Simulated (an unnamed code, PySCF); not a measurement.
# Si2H6S at 14 levels of theory: results, times and hardware

Si2H6S (SMILES [SiH3][SiH2]S) has 9 atoms, and is taken here as neutral and with spin multiplicity 1. A run at the CCSD(T)/def2-TZVPP level (210 basis functions) took 47 s in the unnamed code, on 2 threads of an Arm Neoverse V1.

Neighbour distances: Si–S 2.14 Å, Si–Si 2.34 Å, S–H 1.34 Å, Si–H 1.49 Å. Single points, run with the unnamed code. Each one ran with 2 threads of an Arm Neoverse V1.

| Method | Basis | Energy (hartree) | Correlation energy (hartree) | HOMO–LUMO gap (eV) | Dipole (D) | Wall time | Notes |
| --- | --- | --- | --- | --- | --- | --- | --- |
| BLYP-D4 | def2-TZVPP (210 functions) | −980.82543 | – | 5.01 | – | 2.4 s |  |
| revPBE-D4 | def2-TZVPP (210 functions) | −980.65854 | – | 5.09 | – | 2.4 s |  |
| B97M-V | def2-TZVPP (210 functions) | −980.58442 | – | 5.54 | – | 11 s |  |
| r²SCAN-D4 | def2-TZVPP (210 functions) | −980.75045 | – | 5.63 | 0.92 | 6.0 s | also forces |
| HF | 6-31++G** (102 functions) | −978.86325 | – | – | 1.45 | 4.0 s | also forces |
| HSE06-D4 | def2-TZVPP (210 functions) | −980.42927 | – | 6.33 | – | 3.6 s |  |
| PBE0-D4 | def2-TZVPP (210 functions) | −980.45105 | – | 7.10 | – | 3.2 s |  |
| r²SCAN0-D4 | def2-TZVPP (210 functions) | −980.74050 | – | 7.46 | – | 6.0 s |  |
| B2PLYP | def2-TZVPP (210 functions) | −980.45499 | – | – | – | 6.0 s | 15 frozen orbitals |
| MP2 | def2-QZVPP (390 functions) | −979.44378 | −0.46980 | – | – | 18 s | 15 frozen orbitals |
| RPA@PBE | def2-TZVPP (210 functions) | −979.73016 | −0.83354 | – | – | 4.5 s | 15 frozen orbitals |
| CCSD(T) | def2-TZVPP (210 functions) | −979.46000 | −0.51538 | – | – | 47 s | 15 frozen orbitals |

On like hardware and at like settings, B2PLYP/def2-TZVPP took about 2.6 times as long as BLYP-D4/def2-TZVPP, RPA@PBE/def2-TZVPP about 1.9 times and CCSD(T)/def2-TZVPP about 20 times. No ratio to BLYP-D4/def2-TZVPP is drawn for r²SCAN-D4/def2-TZVPP or MP2/def2-QZVPP, since the runs differ in settings.

Another geometry was used too. Neighbour distances: Si–S 2.16 Å, Si–Si 2.34 Å, S–H 1.35 Å, Si–H 1.49 to 1.50 Å. NMR calculations, computed with PySCF 2.14.0 (with in-house routines). Settings: pcSseg-2 (213 functions); density fitting. Hardware for each run: 1 thread of an Arm Neoverse V1.

| Method | Mean H shielding (ppm) | HOMO–LUMO gap (eV) |
| --- | --- | --- |
| PBE | 27.73 | 4.89 |
| B3LYP | 28.08 | 6.47 |

The CCSD(T)/def2-TZVPP run was launched with `dft run in.yaml --threads 2 --pin off --events-out ev --progress --plain --max-ram 4352MiB`.

Times are wall-clock times, each measured once on a host shared with other jobs, which makes it rough. The unnamed code was a development build of December 2026, and later builds may differ in speed. Unless noted, its times include a search for a lower state from other starts. The results hold for the settings shown, and need not be converged.
